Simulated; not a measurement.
# C5H8: results and run times by method

C5H8 (SMILES C[CH+][C]1CC1) has 13 atoms, and is taken here with a charge of +1 and with spin multiplicity 2. A run at the r²SCAN-D4/def2-SVP level (110 basis functions) needed 3.6 s, on 2 threads of an Arm Neoverse V1.

Neighbour distances: C–C 1.34 to 1.50 Å, C–H 1.08 to 1.10 Å. Single points, run with an electronic-structure code. Settings: unrestricted. Each run used 2 threads of an Arm Neoverse V1.

| Method | Basis | Energy (hartree) | Wall time | Notes |
| --- | --- | --- | --- | --- |
| r²SCAN-D4 | def2-SVP (110 functions) | −194.69492 | 3.6 s | no search from other starts |
| HF | STO-3G (33 functions) | −191.35622 | 0.18 s |  |

No cost ratio is given, since the runs differ in settings.

The r²SCAN-D4/def2-SVP run was launched with `dft run input.yaml --threads 2 --pin off --max-ram 4350MiB --events-out events.jsonl --progress --plain --runs-dir runs`.

Each time is the wall time of a single run on a host shared with other jobs, which makes it rough. The times of the program are those of a development build of December 2026. Unless noted, its times include a search for a lower state from other starts. The results hold for the settings shown, and need not be converged.
